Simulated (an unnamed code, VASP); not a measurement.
# Lu3Cd: results and run times by method

The system is a crystal of composition Lu3Cd. A run at the r²SCAN level (4 atoms, 8×8×8 k mesh) needed 85 s in the unnamed code, on 1 thread of an Arm Neoverse N1.

Cell: 4 atoms, space group Pm-3m, edges of 4.761 Å, angles of 90°, 26.98 Å³ per atom. Single points with forces and stress, computed with the unnamed code. Settings: an 8×8×8 k mesh; no spin polarisation.
- PBE (plane waves to 420 eV with PAW; also analysis of states): 2.4 min on 1 thread of an Arm Neoverse V1; no gap, pressure −0.5 GPa
- r²SCAN (plane waves to 500 eV with PAW; also Bader charges and fields on a grid): 85 s on 1 thread of an Arm Neoverse N1; no gap, pressure −1.5 GPa

No cost ratio is given, since the runs differ in hardware and settings.

Starting cell: 4 atoms, space group Pm-3m, edges of 5.200 Å, angles of 90°, 35.15 Å³ per atom. Relaxations of cell and atoms, computed with VASP 6.6.1. Settings: a 4×4×4 k mesh; no spin polarisation.
- PBEsol (plane waves to 600 eV with PAW (Cd, Lu)): relaxed volume 42.99 Å³/atom, no gap
- r²SCAN (plane waves to 660 eV with PAW (Cd, Lu)): relaxed volume 44.29 Å³/atom, no gap

r²SCAN includes a first relaxation with PBE.

The r²SCAN (unnamed code) run was launched with `dft run input.yaml --threads 1 --pin off --max-ram 2560MiB --backend cpu --events-out ev --progress --plain --runs-dir out`.

Times are wall-clock times, each measured once on a host shared with other jobs, which makes it rough. The times of the unnamed code are those of a development build of December 2026. Results belong to these settings; their convergence is not shown here.
